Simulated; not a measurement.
# How long does HSE06 take for InOF?

The system is a crystal of composition InOF. A run at the HSE06 level (12 atoms, 3×3×3 k mesh) needed 25 s, on 2 threads of an AMD EPYC 9R45 (Zen 5). Every run below took under ten minutes.

Cell: 12 atoms, space group Fddd, edges of 6.587, 6.191 and 5.463 Å, angles of 68.5°, 61° and 50.5°, 12.48 Å³ per atom. Single points with forces and stress, computed with an electronic-structure code. Settings: no spin polarisation.

| Method | Basis | k mesh | Gap (eV) | Pressure (GPa) | Largest force (eV/Å) | Wall time | Hardware | Notes |
| --- | --- | --- | --- | --- | --- | --- | --- | --- |
| PBE | PAW, 420 eV | 6×6×6 | 1.63 | 8.1 | 0.133 | 5.1 s | 4 threads, Arm Neoverse V2 |  |
| PBEsol | PAW (an earlier set), 420 eV | 3×3×3 | 1.52 | 2.2 | 0.093 | 2.0 s | 2 threads, AMD EPYC 9R45 (Zen 5) | also populations and field gradients |
| r²SCAN | PAW, 500 eV | 4×4×4 | 2.20 | 1.9 | 0.089 | 64 s | 1 thread, AMD EPYC (Zen 3) |  |
| HSE06 | PAW (an earlier set), 420 eV | 3×3×3 | 3.18 | 1.9 | 0.127 | 25 s | 2 threads, AMD EPYC 9R45 (Zen 5) | also populations and field gradients |

On like hardware and at like settings, HSE06 took about 13 times as long as PBEsol. No ratio to PBEsol is drawn for r²SCAN, since the runs differ in hardware and settings. The gap is 1.66 eV wider with HSE06 than with PBEsol.

The starting cell is the same as above. Relaxation of cell and atoms, run with an electronic-structure code. Settings: plane waves to 500 eV with PAW; a 6×6×6 k mesh; no spin polarisation. r²SCAN took 9.3 min on 1 thread of an AMD EPYC (Zen 3). Result: relaxed volume 12.62 Å³/atom, gap 2.14 eV.

The HSE06 run was launched with `dft run input.yaml --threads 2 --pin off --max-ram 5120MiB --backend cpu --events-out ev --progress --plain --runs-dir out`.

Times are wall-clock times, each measured once on a host shared with other jobs, which makes it rough. The times of the program are those of a development build of December 2026. Gaps are read on the k mesh, which can miss the band edges. Results belong to these settings; their convergence is not shown here.
